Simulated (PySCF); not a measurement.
Timings for C7H7F: CAM-B3LYP and PBE0

C7H7F (SMILES FC1C=CC=CC=C1) has 15 atoms, and is taken here as neutral and with spin multiplicity 1. An NMR calculation at the PBE0/pcSseg-1 level (171 basis functions) finished in 20 s in PySCF, on 1 thread of an Arm Neoverse V1.

Neighbour distances: C–F 1.38 Å, C–C 1.35 to 1.50 Å, C–H 1.09 to 1.11 Å. NMR calculation, run with PySCF 2.14.0 (with in-house routines). Settings: pcSseg-1 (171 functions); density fitting. PBE0 took 20 s on 1 thread of an Arm Neoverse V1. Result: mean C shielding 57.7 ppm, mean H shielding 25.31 ppm, HOMO–LUMO gap 5.37 eV.

Another geometry was used too. Neighbour distances: C–F 1.40 Å, C–C 1.34 to 1.49 Å, C–H 1.08 to 1.10 Å. NMR calculation, run with PySCF 2.14.0 (with in-house routines). Settings: pcSseg-1 (171 functions); density fitting. CAM-B3LYP took 43 s on 1 thread of an Arm Neoverse N1. Result: mean C shielding 56.4 ppm, mean H shielding 25.20 ppm, HOMO–LUMO gap 8.05 eV.

Times are wall-clock times, each measured once on a shared host, where other jobs can slow it. Results belong to these settings; their convergence is not shown here.
